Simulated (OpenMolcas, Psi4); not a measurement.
CH7FSi2 at 12 levels of theory: results, times and hardware

CH7FSi2 has 11 atoms, and is taken here with a charge of +1 and with spin multiplicity 2. A run at the CCSD(T)/6-31G* level (78 basis functions) finished in 1.7 min in Psi4, on 1 thread of an Intel Xeon Platinum 8488C (Sapphire Rapids).

Neighbour distances: Si–F 1.60 Å, Si–C 1.85 to 1.88 Å, Si–H 1.48 to 1.49 Å, C–H 1.10 Å. Single points, computed with Psi4 1.11. Settings: 6-31G* (78 functions); unrestricted.

Method   Energy (hartree)  Correlation energy (hartree)  Wall time  Hardware                                               Notes
PBE      −720.30277        –                             8.0 min    1 thread, Intel Xeon Platinum 8488C (Sapphire Rapids)  also forces
TPSS     −720.83910        –                             2.7 min    1 thread, Intel Xeon Platinum 8488C (Sapphire Rapids)  also forces
HF       −718.88860        –                             2.5 s      1 thread, Intel Xeon 6975P-C (Granite Rapids)
B3LYP    −720.80619        –                             32 s       1 thread, Intel Xeon 6975P-C (Granite Rapids)
PBE0     −720.36594        –                             38 s       1 thread, Intel Xeon 6975P-C (Granite Rapids)          also forces
ωB97M-V  −720.64915        –                             7.4 min    1 thread, Intel Xeon Platinum 8488C (Sapphire Rapids)
B2PLYP   −720.35424        –                             27 s       1 thread, Intel Xeon 6975P-C (Granite Rapids)          12 frozen orbitals; density fitting for correlation
MP2      −719.32933        −0.44073                      4.2 s      1 thread, Intel Xeon 6975P-C (Granite Rapids)          12 frozen orbitals
MP3      −719.36468        −0.47608                      6.6 s      1 thread, Intel Xeon 6975P-C (Granite Rapids)          12 frozen orbitals
CCSD     −719.38304        −0.49444                      33 s       1 thread, Intel Xeon 6975P-C (Granite Rapids)          12 frozen orbitals
CCSD(T)  −719.39514        −0.50655                      1.7 min    1 thread, Intel Xeon Platinum 8488C (Sapphire Rapids)  12 frozen orbitals

On like hardware and at like settings, MP3 took about 1.6 times as long as MP2, and CCSD about 7.9 times. No ratio to MP2 is drawn for CCSD(T), since the runs differ in hardware. MP2 gives 87 % of the correlation energy of CCSD(T). The T1 diagnostic reaches 0.048, so coupled cluster is less dependable here than usual.

The geometry is the same as above. Single points, run with OpenMolcas 26.06. Settings: 6-31G* (78 functions). Each one ran with 1 thread of an Intel Xeon 6975P-C (Granite Rapids).

Method   Energy (hartree)  Notes
PBE      −720.30277        unrestricted
r²SCAN   −720.64282        unrestricted
HF       −718.88860        unrestricted
PBE0     −720.36594        unrestricted
CCSD(T)  −719.39520        12 frozen orbitals; restricted open-shell

The CCSD(T) (Psi4) run was launched with:
    python calc.py

Times are wall-clock times, each measured once on a shared host, where other jobs can slow it. The results hold for the settings shown, and need not be converged.
